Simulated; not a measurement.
# What LDA and r²SCAN cost for IrSe

The system is a crystal of composition IrSe. A run at the r²SCAN level (2 atoms, 10×10×10 k mesh) needed 5.3 s, on 2 threads of an Arm Neoverse V2. Every run below took under ten seconds.

Cell: 2 atoms, space group F-43m, edges of 3.934 Å, angles of 60°, 21.53 Å³ per atom. Single points with forces, stress and populations, run with an electronic-structure code. Settings: a 10×10×10 k mesh; no spin polarisation. Each one ran with 2 threads of an Arm Neoverse V2.

| Method | Basis | Gap (eV) | Pressure (GPa) | Wall time | Notes |
| --- | --- | --- | --- | --- | --- |
| LDA | PAW, 420 eV | none | −7.5 | 2.3 s |  |
| PBEsol | PAW, 420 eV | none | −5.0 | 2.5 s |  |
| r²SCAN | PAW, 500 eV | none | −3.4 | 5.3 s | also fields on a grid |

No ratio to LDA is drawn for r²SCAN, since the runs differ in settings.

The r²SCAN run was launched with `dft run input.yaml --threads 2 --pin off --max-ram 2662MiB --backend cpu --events-out ev --progress --plain --runs-dir out`.

Each time is the wall time of a single run on a host shared with other jobs, which makes it rough. The program was a development build of December 2026, and later builds may differ in speed. The results hold for the settings shown, and need not be converged.
